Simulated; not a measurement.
The cost of calculations on C3H8InN

C3H8InN (SMILES CC=[N][InH][CH3]) has 13 atoms, and is taken here as neutral and with spin multiplicity 1. A run at the CCSD(T)/def2-SVP level (122 basis functions) needed 4.8 s, on 4 threads of an Intel Xeon 6975P-C (Granite Rapids). Every run below took under ten seconds.

Neighbour distances include: In–N 2.04 Å, In–C 2.14 Å, C–N 1.25 Å, C–C 1.50 Å. Single points, run with an electronic-structure code. Settings: core potential. Each run used 4 threads of an Intel Xeon 6975P-C (Granite Rapids).

Method     Basis                       Energy (hartree)  Correlation energy (hartree)  HOMO–LUMO gap (eV)  Dipole (D)  Wall time  Notes
BLYP-D4    def2-TZVPP (286 functions)  −363.94802        –                             3.02                –           1.9 s
revPBE-D4  def2-TZVPP (286 functions)  −364.08006        –                             3.13                –           1.8 s
B97M-V     def2-TZVPP (286 functions)  −364.05130        –                             3.33                –           6.0 s
r²SCAN-D4  def2-TZVPP (286 functions)  −364.01979        –                             3.49                1.63        3.6 s      also forces
HSE06-D4   def2-TZVPP (286 functions)  −363.83349        –                             4.17                –           2.6 s
PBE0-D4    def2-TZVPP (286 functions)  −363.84567        –                             4.92                –           2.6 s
ωB97X-V    def2-TZVPP (286 functions)  −363.97937        –                             8.93                –           5.5 s
B2PLYP     def2-TZVPP (286 functions)  −363.68228        –                             –                   –           4.6 s      8 frozen orbitals
MP2        def2-TZVPP (286 functions)  −362.96114        −1.01117                      –                   –           3.5 s      8 frozen orbitals
RPA@PBE    def2-TZVPP (286 functions)  −363.49528        −1.61137                      –                   –           6.5 s      8 frozen orbitals
CCSD(T)    def2-SVP (122 functions)    −362.50309        −0.75878                      –                   –           4.8 s      8 frozen orbitals

On like hardware and at like settings, B2PLYP/def2-TZVPP took about 2.4 times as long as BLYP-D4/def2-TZVPP, MP2/def2-TZVPP about 1.8 times and RPA@PBE/def2-TZVPP about 3.4 times. No ratio to BLYP-D4/def2-TZVPP is drawn for r²SCAN-D4/def2-TZVPP or CCSD(T)/def2-SVP, since the runs differ in settings.

The CCSD(T)/def2-SVP run was launched with:
    dft run in.yaml --threads 4 --pin off --events-out ev --progress --plain --max-ram 10444MiB

Times are wall-clock times, each measured once on a shared host, where other jobs can slow it. The times of the program are those of a development build of December 2026. Unless noted, its times include a search for a lower state from other starts. The results hold for the settings shown, and need not be converged.
